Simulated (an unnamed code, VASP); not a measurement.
# RhAlO3: results and run times by method

The system is a crystal of composition RhAlO3. A relaxation of cell and atoms at the r²SCAN+rVV10 level (10 atoms, 12×12×2 k mesh) finished in 75 min in VASP, with 1 MPI rank on an Intel Xeon (Emerald Rapids).

Starting cell: 10 atoms, space group P6_3/mmc, edges of 3.117, 3.117 and 11.695 Å, angles of 90°, 90° and 120°, 9.84 Å³ per atom. Relaxation of cell and atoms, computed with VASP 6.6.1. Settings: plane waves to 660 eV with PAW (Al, O, Rh_pv); a 12×12×2 k mesh; no spin polarisation. r²SCAN+rVV10 took 75 min with 1 MPI rank on an Intel Xeon (Emerald Rapids). Result: relaxed volume 9.82 Å³/atom, gap 2.24 eV.

The time of r²SCAN+rVV10 includes a first relaxation with PBE, which took 11 min.

Starting cell: 10 atoms, space group P6_3/mmc, edges of 3.117, 3.117 and 11.753 Å, angles of 90°, 90° and 120°, 9.89 Å³ per atom. Relaxation of cell and atoms, run with the unnamed code. Further output: fields on a grid. Settings: plane waves to 420 eV with PAW; a 9×9×2 k mesh; no spin polarisation; PBEsol. Result: relaxed volume 9.84 Å³/atom, gap 1.71 eV.

Each step of the r²SCAN+rVV10 run was launched with `mpirun -np 1 vasp_std > vasp.out`.

Times are wall-clock times, each measured once on a shared host, where other jobs can slow it. The unnamed code was a development build of December 2026. Gaps are read on the k mesh, which can miss the band edges. Results belong to these settings; their convergence is not shown here.
